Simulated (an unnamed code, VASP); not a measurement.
# HfGa31O48 at 3 levels of theory: results, times and hardware

The system is a supercell of composition HfGa31O48 with a charge of −1 per cell. A run at the HSE06 level (80 atoms, 1×1×1 k mesh) needed 2.3 min in the unnamed code, on 8 threads of an Intel Xeon Platinum 8259CL (Cascade Lake), building on an earlier run.

Cell: 80 atoms, edges of 10.798 Å, angles of 55.9°, 10.06 Å³ per atom. Single points with forces, computed with the unnamed code. Settings: no spin polarisation. Hardware for each run: 8 threads of an Intel Xeon Platinum 8259CL (Cascade Lake).

| Method | Basis | k mesh | Gap (eV) | Largest force (eV/Å) | Wall time | Notes |
| --- | --- | --- | --- | --- | --- | --- |
| PBE | PAW (an earlier set), 420 eV | 2×2×2 shifted | 0.54 | 0.080 | 58 s | started from an earlier run; also populations and analysis of states |
| r²SCAN | PAW (an earlier set), 500 eV | 1×1×1 | 2.64 | 0.075 | 17 s |  |
| HSE06 | PAW (an earlier set), 420 eV | 1×1×1 | 2.99 | 0.106 | 2.3 min | started from an earlier run; also populations and analysis of states |

No ratio to PBE is drawn for r²SCAN or HSE06, since the runs differ in settings. At one k point in this cell, the results of HSE06 may be off.

The cell is the same as above. Single point with forces and stress, run with VASP 6.6.1. Settings: plane waves to 580 eV with PAW (Ga_d, Hf_pv, O); a 1×1×1 k mesh; no spin polarisation; r²SCAN on one NVIDIA H100 GPU and 1 MPI rank on an AMD EPYC 7R13 (Zen 3). Result: largest force 0.207 eV/Å.

The HSE06 run was launched with `dft run input.yaml --threads 8 --pin off --max-ram 19783MiB --backend cpu --events-out ev --progress --plain --runs-dir out`.

Each time is the wall time of a single run on a host shared with other jobs, which makes it rough. The unnamed code was a development build of December 2026, and later builds may differ in speed. Gaps lie between the cell's highest filled and lowest empty level on the k mesh. The 1×1×1 mesh is coarse, and a denser one would cost more. Results belong to these settings; their convergence is not shown here.
